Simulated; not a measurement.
SiH3S3Cl at 2 levels of theory: results, times and hardware

SiH3S3Cl has 8 atoms, and is taken here with a charge of +1 and with spin multiplicity 2. A run at the revPBE0-D3(BJ)/def2-TZVPP level (252 basis functions) needed 24 s, on 4 threads of an Arm Neoverse V1. Every run below took under a minute.

Neighbour distances: Si–Cl 2.05 Å, Si–S 2.12 Å, S–H 1.34 to 1.35 Å. Single point, computed with an electronic-structure code. Settings: cc-pVTZ (212 functions); unrestricted. BLYP-D3(BJ) took 11 s on 4 threads of an Arm Neoverse V1. Result: energy −1945.99009 hartree.

Another geometry was used too. Neighbour distances: Si–Cl 2.13 Å, Si–S 2.04 to 2.36 Å, S–H 1.37 to 1.48 Å. The geometry need not be a minimum. Single point, run with an electronic-structure code. Settings: def2-TZVPP (252 functions); unrestricted. revPBE0-D3(BJ) took 24 s on 4 threads of an Arm Neoverse V1. Result: energy −1945.61379 hartree.

The revPBE0-D3(BJ)/def2-TZVPP run was launched with:
    dft run in.yaml --threads 4 --pin off --events-out ev --progress --plain --max-ram 10444MiB

Times are wall-clock times, each measured once on a host shared with other jobs, which makes it rough. The times of the program are those of a development build of December 2026. Unless noted, its times include a search for a lower state from other starts. Results belong to these settings; their convergence is not shown here.
